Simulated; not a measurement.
# Timings for CH2FO2: r²SCAN, CCSD(T) and more

CH2FO2 (SMILES [O]C(O)F) has 6 atoms, and is taken here as neutral and with spin multiplicity 2. A run at the CCSD(T)/def2-SVP level (66 basis functions) finished in 15 s, on 1 thread of an Arm Neoverse V1. Every run below took under a minute.

Neighbour distances: C–F 1.38 Å, C–O 1.35 to 1.39 Å, O–H 0.97 Å, C–H 1.09 Å. Single points, run with an electronic-structure code. Settings: unrestricted. Each run used 1 thread of an Arm Neoverse V1.

| Method | Basis | Energy (hartree) | Correlation energy (hartree) | Wall time | Notes |
| --- | --- | --- | --- | --- | --- |
| MP2 | def2-TZVPP (152 functions) | −289.11445 | −0.83647 | 9.9 s | 4 frozen orbitals |
| CCSD(T) | def2-SVP (66 functions) | −288.60422 | −0.68427 | 15 s | 4 frozen orbitals |

No cost ratio is given, since the runs differ in settings.

Another geometry was used too. Neighbour distances: C–F 1.41 Å, C–O 1.25 to 1.36 Å, O–H 0.97 Å, C–H 1.16 Å. Single point, computed with an electronic-structure code. Settings: def2-SVP (66 functions); unrestricted; no search from other starts. r²SCAN-D4 took 3.3 s on 1 thread of an Arm Neoverse V1. Result: energy −289.15926 hartree.

The CCSD(T)/def2-SVP run was launched with `dft run input.yaml --threads 1 --pin off --max-ram 2610MiB --events-out events.jsonl --progress --plain --runs-dir runs`.

Each time is the wall time of a single run on a shared host, where other jobs can slow it. The times of the program are those of a development build of December 2026. Unless noted, its times include a search for a lower state from other starts. Results belong to these settings; their convergence is not shown here.
